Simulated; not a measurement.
# The cost of calculations on UThO4

The system is a crystal of composition UThO4. A run at the revPBE0 level (6 atoms, 4×4×2 k mesh) took 34 s, on 8 threads of an Arm Neoverse V2, building on an earlier run. Every run below took under a minute.

Cell: 6 atoms, space group P4/mmm, edges of 3.941, 3.941 and 5.572 Å, angles of 90°, 14.42 Å³ per atom. Single points with forces, stress, populations and fields on a grid, computed with an electronic-structure code. Settings: plane waves to 420 eV with PAW; a 4×4×2 k mesh; spin-polarised. Each one ran with 8 threads of an Arm Neoverse V2.

| Method | Gap (eV) | Pressure (GPa) | Largest force (eV/Å) | Net moment (μB) | Wall time | Notes |
| --- | --- | --- | --- | --- | --- | --- |
| PBE | none | −3.1 | 0.176 | 2.00 | 13 s |  |
| revPBE0 | 3.63 | −3.5 | 0.170 | 2.00 | 34 s | started from an earlier run; also DOS |

No ratio is drawn from the two times, since the runs differ in settings.

The starting cell is the same as above. Relaxation at fixed volume, computed with an electronic-structure code. Further output: populations. Settings: plane waves to 500 eV with PAW; a 6×6×4 k mesh; spin-polarised; started from an earlier run. r²SCAN+U (U = 2 eV on U) took 25 s on 8 threads of an Arm Neoverse V1. Result: gap 2.20 eV, net moment 2.00 μB.

The revPBE0 run was launched with `dft run input.yaml --threads 8 --pin off --max-ram 12288MiB --backend cpu --events-out ev --progress --plain --runs-dir out`.

Times are wall-clock times, each measured once on a host shared with other jobs, which makes it rough. The program was a development build of December 2026, and later builds may differ in speed. With spin, its times can include a search for a lower state. Gaps are read on the k mesh, which can miss the band edges. The 4×4×2 mesh is coarse, and a denser one would cost more. Some runs may not have reached the lowest state. The results hold for the settings shown, and need not be converged.
